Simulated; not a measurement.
# Timings for CH5SbSe: r²SCANh and BCCD(T)

CH5SbSe has 8 atoms, and is taken here with a charge of −1 and with spin multiplicity 2. A run at the BCCD(T)/def2-SVP level (97 basis functions) needed 42 s, on 4 threads of an AMD EPYC 9R45 (Zen 5).

Neighbour distances include: Sb–Se 2.56 Å, C–Sb 2.16 Å, Sb–H 1.71 Å, Se–H 1.47 Å. Single point, computed with an electronic-structure code. Settings: def2-SVP (97 functions); unrestricted; core potential. BCCD(T) (no frozen orbitals) took 42 s on 4 threads of an AMD EPYC 9R45 (Zen 5). Result: energy −2680.12413 hartree, correlation energy −0.61799 hartree.

Another geometry was used too. Neighbour distances include: Sb–Se 2.54 Å, C–Sb 2.21 Å, Sb–H 1.61 Å, Se–H 1.70 Å. The geometry need not be a minimum. Single point with forces, run with an electronic-structure code. Settings: def2-TZVPP (199 functions); unrestricted; core potential. r²SCANh-D4 took 28 s on 4 threads of an AMD EPYC 9R45 (Zen 5). Result: energy −2682.93675 hartree.

The BCCD(T)/def2-SVP run was launched with `dft run in.yaml --threads 4 --pin off --events-out ev --progress --plain --max-ram 10444MiB`.

Each time is the wall time of a single run on a shared host, where other jobs can slow it. The times of the program are those of a development build of December 2026. Unless noted, its times include a search for a lower state from other starts. Results belong to these settings; their convergence is not shown here.
